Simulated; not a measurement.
What PBE and CCSD(T) cost for C8H10O

C8H10O (SMILES CCc1cccc(O)c1) has 19 atoms, and is taken here as neutral and with spin multiplicity 1. A run at the CCSD(T)/cc-pVDZ level (167 basis functions) took 86 s, on 4 threads of an Intel Xeon at 2.7 GHz. Every run below took under five minutes.

Neighbour distances: C–O 1.37 Å, C–C 1.39 to 1.53 Å, O–H 0.96 Å, C–H 1.08 to 1.09 Å. Single points, run with an electronic-structure code. Each one ran with 4 threads of an Intel Xeon at 2.7 GHz.

Method     Basis                    Energy (hartree)  Dipole (D)  Wall time  Notes
PBE-D4     def2-TZVPP               −385.77263        0.92        9.2 s      also forces
r²SCAN-D4  def2-TZVPP               −386.03209        0.93        13 s       also forces
B3LYP-D4   def2-TZVPP               −386.28694        0.97        18 s       also forces
PBE0-D4    def2-TZVPP               −385.80745        0.96        21 s       also forces
ωB97M-V    def2-TZVPP               −386.08659        0.99        35 s       also forces
B2PLYP     def2-TZVPP               −385.91677        –           27 s
MP2        cc-pVTZ (401 functions)  −385.30360        –           20 s
CCSD(T)    cc-pVDZ (167 functions)  −385.03247        –           86 s

On like hardware and at like settings, r²SCAN-D4/def2-TZVPP took about 1.4 times as long as PBE-D4/def2-TZVPP, and ωB97M-V/def2-TZVPP about 3.8 times. No ratio to PBE-D4/def2-TZVPP is drawn for B2PLYP/def2-TZVPP, MP2/cc-pVTZ or CCSD(T)/cc-pVDZ, since the runs differ in settings.

The CCSD(T)/cc-pVDZ run was launched with:
    dft run input.yaml --threads 4 --pin off --max-ram 11264MiB --backend cpu --events-out ev --progress --plain --runs-dir out

Times are wall-clock times, each measured once on a shared host, where other jobs can slow it. The program was a development build of December 2026, and later builds may differ in speed. Unless noted, its times include a search for a lower state from other starts. Results belong to these settings; their convergence is not shown here.
